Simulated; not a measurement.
# How long does CCSD(T) take for CuSn4?

CuSn4 has 5 atoms, and is taken here with a charge of −1 and with spin multiplicity 1. A run at the CCSD(T)/def2-SVPD level (162 basis functions) took 78 s, on 4 threads of an Intel Xeon at 2.6 GHz, building on an earlier run. Every run below took under five minutes.

Neighbour distances: Sn–Sn 2.85 to 3.07 Å, Cu–Sn 2.49 to 2.80 Å. Single points, computed with an electronic-structure code. Settings: no search from other starts; core potential; started from an earlier run. Hardware for each run: 4 threads of an Intel Xeon at 2.6 GHz.

| Method | Basis | Energy (hartree) | Correlation energy (hartree) | HOMO–LUMO gap (eV) | Wall time | Notes |
| --- | --- | --- | --- | --- | --- | --- |
| PBE-D4 | def2-TZVPD (272 functions) | −2497.74179 | – | 0.75 | 4.8 s | also forces |
| revPBE-D4 | def2-TZVPD (272 functions) | −2498.07366 | – | 0.76 | 3.9 s |  |
| B97M-V | def2-TZVPD (272 functions) | −2497.59373 | – | 0.79 | 14 s |  |
| r²SCAN-D4 | def2-TZVPD (272 functions) | −2498.27221 | – | 0.88 | 7.0 s |  |
| CAM-B3LYP-D4 | def2-TZVPD (272 functions) | −2497.95815 | – | 3.42 | 11 s |  |
| PBE0-D4 | def2-TZVPD (272 functions) | −2497.74385 | – | 1.82 | 11 s |  |
| MP2 | def2-TZVPD (272 functions) | −2494.23809 | −1.76821 | – | 12 s | 25 frozen orbitals |
| CCSD(T) | def2-SVPD (162 functions) | −2493.02788 | −0.80379 | – | 78 s | 25 frozen orbitals |

No ratio to PBE-D4/def2-TZVPD is drawn for the higher levels, since the runs differ in settings.

The CCSD(T)/def2-SVPD run was launched with `dft run in.yaml --threads 4 --pin off --events-out ev --progress --plain --max-ram 4787MiB`.

Times are wall-clock times, each measured once on a shared host, where other jobs can slow it. The times of the program are those of a development build of December 2026. The results hold for the settings shown, and need not be converged.
